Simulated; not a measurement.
How long does HSE06 take for LiSi11HO24?

The system is a supercell of composition LiSi11HO24 with a charge of −1 per cell. A run at the HSE06 level (37 atoms, 1×1×1 shifted k mesh) needed 61 s, on 8 threads of an AMD EPYC 9R45 (Zen 5), building on an earlier run. Every run below took under five minutes.

Cell: 37 atoms, edges of 7.454, 7.454 and 10.042 Å, angles of 70.3°, 70.3° and 71.4°, 13.00 Å³ per atom. Single points with forces, run with an electronic-structure code. Settings: a 1×1×1 shifted k mesh; spin-polarised; total moment held. Hardware for each run: 8 threads of an AMD EPYC 9R45 (Zen 5).

Method  Basis                         Gap (eV)  Largest force (eV/Å)  Net moment (μB)  Wall time  Notes
LDA     PAW (an earlier set), 420 eV  0.17      0.652                 1.00             2.6 s
PBE     PAW (an earlier set), 550 eV  0.21      0.032                 1.00             3.9 s
r²SCAN  PAW (an earlier set), 500 eV  0.29      0.461                 1.00             6.3 s
HSE06   PAW (an earlier set), 420 eV  0.84      0.858                 1.00             61 s       started from an earlier run; also populations, field gradients and analysis of states

No ratio to PBE is drawn for r²SCAN or HSE06, since the runs differ in settings. The gap is 0.67 eV wider with HSE06 than with LDA. At one k point in this cell, the results of HSE06 may be off.

The HSE06 run was launched with:
    dft run input.yaml --threads 8 --pin off --max-ram 19783MiB --backend cpu --events-out ev --progress --plain --runs-dir out

Times are wall-clock times, each measured once on a host shared with other jobs, which makes it rough. The times of the program are those of a development build of December 2026. With spin, its times can include a search for a lower state. Gaps lie between the cell's highest filled and lowest empty level on the k mesh. The 1×1×1 mesh is coarse, and a denser one would cost more. Results belong to these settings; their convergence is not shown here.
